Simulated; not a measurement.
# How long does CCSD(T) take for Tl2H3?

Tl2H3 has 5 atoms, and is taken here as neutral and with spin multiplicity 2. A run at the CCSD(T)/def2-TZVPPD level (163 basis functions) took 5.3 min, on 4 threads of an Arm Neoverse V1, building on an earlier run. Every run below took under ten minutes.

Neighbour distances: Tl–Tl 3.18 Å, Tl–H 2.18 Å. Single points, run with an electronic-structure code. Settings: unrestricted; no search from other starts; core potential; started from an earlier run. Each one ran with 4 threads of an Arm Neoverse V1.

| Method | Basis | Energy (hartree) | Correlation energy (hartree) | Wall time | Notes |
| --- | --- | --- | --- | --- | --- |
| PBE-D4 | def2-TZVPD (139 functions) | −346.83782 | – | 2.4 s |  |
| r²SCAN-D4 | def2-TZVPD (139 functions) | −346.92542 | – | 5.5 s |  |
| PBE0-D4 | def2-TZVPD (139 functions) | −346.75900 | – | 3.3 s |  |
| CCSD(T) | def2-TZVPPD (163 functions) | −345.44539 | −0.77079 | 5.3 min | 8 frozen orbitals |

No ratio to PBE-D4/def2-TZVPD is drawn for r²SCAN-D4/def2-TZVPD, PBE0-D4/def2-TZVPD or CCSD(T)/def2-TZVPPD, because of different settings or a start from an earlier run.

The CCSD(T)/def2-TZVPPD run was launched with `dft run in.yaml --threads 4 --pin off --events-out ev --progress --plain --max-ram 3916MiB`.

Each time is the wall time of a single run on a shared host, where other jobs can slow it. The program was a development build of December 2026, and later builds may differ in speed. Results belong to these settings; their convergence is not shown here.
